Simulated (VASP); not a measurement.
# Timings for KSbF6: PBE and r²SCAN

The system is a crystal of composition KSbF6. A run at the r²SCAN level (16 atoms, 5×5×3 k mesh) finished in 11 min in VASP, with 1 MPI rank on an Intel Xeon Platinum 8559C (Emerald Rapids).

Cell: 16 atoms, space group P4_2/mcm, edges of 5.188, 5.188 and 9.706 Å, angles of 90°, 16.33 Å³ per atom. Single points with forces, stress and field gradients, computed with VASP 6.6.1. Settings: plane waves to 520 eV with PAW (F, K_sv, Sb); a 5×5×3 k mesh; no spin polarisation. Each run used 1 MPI rank on an Intel Xeon Platinum 8559C (Emerald Rapids).

| Method | Gap (eV) | Pressure (GPa) | Largest force (eV/Å) | Wall time |
| --- | --- | --- | --- | --- |
| PBE | 5.29 | 4.5 | 0.595 | 5.6 min |
| r²SCAN | 6.10 | 0.2 | 0.015 | 11 min |

No cost ratio is given, since the runs differ in settings. The gap is 0.81 eV wider with r²SCAN than with PBE. The time of r²SCAN includes a first step with PBE, which took 2.3 min.

Each step of the r²SCAN run was launched with `mpirun -np 1 vasp_std > vasp.out`.

Times are wall-clock times, each measured once on a host shared with other jobs, which makes it rough. Gaps are read on the k mesh, which can miss the band edges. The results hold for the settings shown, and need not be converged.
